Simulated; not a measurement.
# How long does MP2 take for W4B4?

W4B4 has 8 atoms, and is taken here as neutral and with spin multiplicity 1. A run at the MP2/def2-TZVP level (284 basis functions) finished in 55 s, on 4 threads of an AMD EPYC 7R43 (Zen 3), building on an earlier run.

Neighbour distances: W–W 2.43 to 3.59 Å, W–B 2.10 to 2.58 Å, B–B 1.60 Å. Single points, computed with an electronic-structure code. Settings: def2-TZVP (284 functions); no search from other starts; core potential; started from an earlier run. Each one ran with 4 threads of an AMD EPYC 7R43 (Zen 3).
- PBE-D4 (also forces): 8.5 s; energy −367.74709 hartree, HOMO–LUMO gap 0.11 eV, dipole 0.57 D
- revPBE-D4: 7.5 s; energy −368.01718 hartree, HOMO–LUMO gap 0.13 eV
- r²SCAN-D4: 15 s; energy −367.74937 hartree, HOMO–LUMO gap 0.31 eV
- CAM-B3LYP-D4: 57 s; energy −367.24041 hartree, HOMO–LUMO gap 3.34 eV
- PBE0-D4: 17 s; energy −367.48029 hartree, HOMO–LUMO gap 1.48 eV
- MP2 (4 frozen orbitals): 55 s; energy −366.37345 hartree, correlation energy −2.53012 hartree

No ratio to PBE-D4 is drawn for the higher levels, since the runs differ in settings.

The MP2 run was launched with `dft run in.yaml --threads 4 --pin off --events-out ev --progress --plain --max-ram 4787MiB`.

Each time is the wall time of a single run on a host shared with other jobs, which makes it rough. The program was a development build of December 2026, and later builds may differ in speed. Results belong to these settings; their convergence is not shown here.
